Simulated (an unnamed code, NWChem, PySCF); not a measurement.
# CH3CuO at 8 levels of theory: results, times and hardware

CH3CuO (SMILES C[O][Cu]) has 6 atoms, and is taken here as neutral and with spin multiplicity 1. A run at the CCSD(T)/def2-TZVP level (125 basis functions) finished in the unnamed code, on 2 threads of an Arm Neoverse V1.

Neighbour distances: Cu–O 1.79 Å, C–O 1.39 Å, C–H 1.10 Å. Single points, computed with NWChem 7.3.0.

| Method | Basis | Energy (hartree) | HOMO–LUMO gap (eV) | Dipole (D) | Wall time | Hardware | Notes |
| --- | --- | --- | --- | --- | --- | --- | --- |
| B97-D | def2-SVPD | −1756.00934 | – | – | 1.7 min | 1 thread, Intel Xeon Platinum 8559C (Emerald Rapids) |  |
| r²SCAN | pcseg-1 | −1755.32901 | – | – | 96 s | 1 thread, Intel Xeon 6975P-C (Granite Rapids) |  |
| HF | def2-SVP (74 functions) | −1753.04914 | 9.47 | 5.73 | 17 s | 1 thread, AMD EPYC 9R14 (Zen 4) | also forces |
| B3LYP | 6-31G (51 functions) | −1755.30253 | – | 2.84 | 73 s | 1 thread, Intel Xeon 6975P-C (Granite Rapids) | also forces |
| PBE0 | def2-SVP (74 functions) | −1754.91106 | 3.56 | 4.02 | 63 s | 1 thread, AMD EPYC 9R14 (Zen 4) | also forces |

No ratio to B97-D/def2-SVPD is drawn for r²SCAN/pcseg-1, B3LYP/6-31G or PBE0/def2-SVP, since the runs differ in hardware and settings.

The geometry is the same as above. Single points with forces, run with PySCF 2.14.0. Each run used 1 thread of an Intel Xeon at 2.7 GHz.

| Method | Basis | Energy (hartree) | Correlation energy (hartree) | HOMO–LUMO gap (eV) | Dipole (D) | Notes |
| --- | --- | --- | --- | --- | --- | --- |
| BLYP | def2-SVP (74 functions) | −1755.34333 | – | 1.14 | 2.77 |  |
| HF | def2-SVP (74 functions) | −1753.04914 | – | 9.47 | 5.73 |  |
| PBE0 | def2-SVP (74 functions) | −1754.91106 | – | 3.56 | 4.03 |  |
| MP2 | cc-pVTZ (170 functions) | −1754.79470 | −1.33995 | – | – | 7 frozen orbitals |

Neighbour distances: Cu–O 1.79 Å, C–O 1.39 Å, C–H 1.10 Å. Single points, computed with the unnamed code. Hardware for each run: 2 threads of an Arm Neoverse V1.

| Method | Basis | Energy (hartree) | Correlation energy (hartree) | HOMO–LUMO gap (eV) | Dipole (D) | Notes |
| --- | --- | --- | --- | --- | --- | --- |
| PBE0 | def2-TZVPD (152 functions) | −1755.29521 | – | 3.61 | 3.86 | also forces |
| CCSD(T) | def2-TZVP (125 functions) | −1754.45722 | −1.04000 | – | – | 7 frozen orbitals |

The CCSD(T)/def2-TZVP run was launched with `dft run input.yaml --threads 2 --pin off --max-ram 4350MiB --events-out events.jsonl --progress --plain --runs-dir runs`.

Each time is the wall time of a single run on a host shared with other jobs, which makes it rough. The unnamed code was a development build of December 2026. The results hold for the settings shown, and need not be converged.
